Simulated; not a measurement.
# How long does r²SCAN take for CHFGeSn?

CHFGeSn (SMILES F[C]1=[Ge]=[SnH]1) has 5 atoms, and is taken here as neutral and with spin multiplicity 1. A run at the r²SCAN-D4/def2-SVP level (91 basis functions) finished in 6.9 s, on 1 thread of an AMD EPYC (Zen 3).

Neighbour distances include: Sn–Ge 3.03 Å, Sn–C 2.10 Å, Ge–C 1.88 Å, C–F 1.37 Å. Single points, computed with an electronic-structure code. Each one ran with 1 thread of an AMD EPYC (Zen 3).

| Method | Basis | Energy (hartree) | Wall time | Notes |
| --- | --- | --- | --- | --- |
| r²SCAN-D4 | def2-SVP (91 functions) | −2429.42990 | 6.9 s | no search from other starts; core potential |
| HF | STO-3G (56 functions) | −8150.94160 | 3.3 s |  |

No cost ratio is given, since the runs differ in settings.

The r²SCAN-D4/def2-SVP run was launched with `dft run input.yaml --threads 1 --pin off --max-ram 2610MiB --events-out events.jsonl --progress --plain --runs-dir runs`.

Times are wall-clock times, each measured once on a host shared with other jobs, which makes it rough. The times of the program are those of a development build of December 2026. Unless noted, its times include a search for a lower state from other starts. The results hold for the settings shown, and need not be converged.
